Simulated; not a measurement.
The cost of calculations on C3H7NOS

C3H7NOS (SMILES NC(S)CC=O) has 13 atoms, and is taken here as neutral and with spin multiplicity 1. A run at the CCSD(T)/def2-TZVPP level (295 basis functions) took 8.0 s, on one NVIDIA H100 GPU and 2 threads of an AMD EPYC 7R13 (Zen 3).

Neighbour distances include: C–S 1.82 Å, C–O 1.20 Å, C–N 1.44 Å, C–C 1.50 to 1.54 Å. Single points, run with an electronic-structure code. Each one ran with one NVIDIA H100 GPU and 2 threads of an AMD EPYC 7R13 (Zen 3).

Method     Basis                       Energy (hartree)  Correlation energy (hartree)  HOMO–LUMO gap (eV)  Dipole (D)  Wall time  Notes
PBE-D4     def2-TZVPP (295 functions)  −646.33289        –                             3.58                2.78        2.3 s      also forces
r²SCAN-D4  def2-TZVPP (295 functions)  −646.62989        –                             4.10                2.86        2.4 s      also forces
B3LYP-D4   def2-TZVPP (295 functions)  −646.83256        –                             5.64                2.79        2.4 s      also forces
PBE0-D4    def2-TZVPP (295 functions)  −646.37803        –                             6.14                –           2.4 s
ωB97X-V    def2-TZVPP (295 functions)  −646.65900        –                             10.91               –           2.8 s
B2PLYP     def2-TZVPP (295 functions)  −646.46678        –                             –                   –           4.0 s      10 frozen orbitals
MP2        def2-QZVPP (565 functions)  −645.83954        −1.20250                      –                   –           3.7 s      10 frozen orbitals
CCSD(T)    def2-TZVPP (295 functions)  −645.83086        −1.21654                      –                   –           8.0 s      10 frozen orbitals

No ratio to PBE-D4/def2-TZVPP is drawn for the higher levels, because of different settings or a GPU on a shared host.

The CCSD(T)/def2-TZVPP run was launched with:
    dft run in.yaml --threads 2 --pin off --events-out ev --progress --plain --max-ram 22528MiB --backend cuda --devices 0, --max-vram 18GiB

Each time is the wall time of a single run on a shared host, where other jobs can slow it. Other jobs may have used the GPU too. The times of the program are those of a development build of December 2026. Unless noted, its times include a search for a lower state from other starts. Results belong to these settings; their convergence is not shown here.
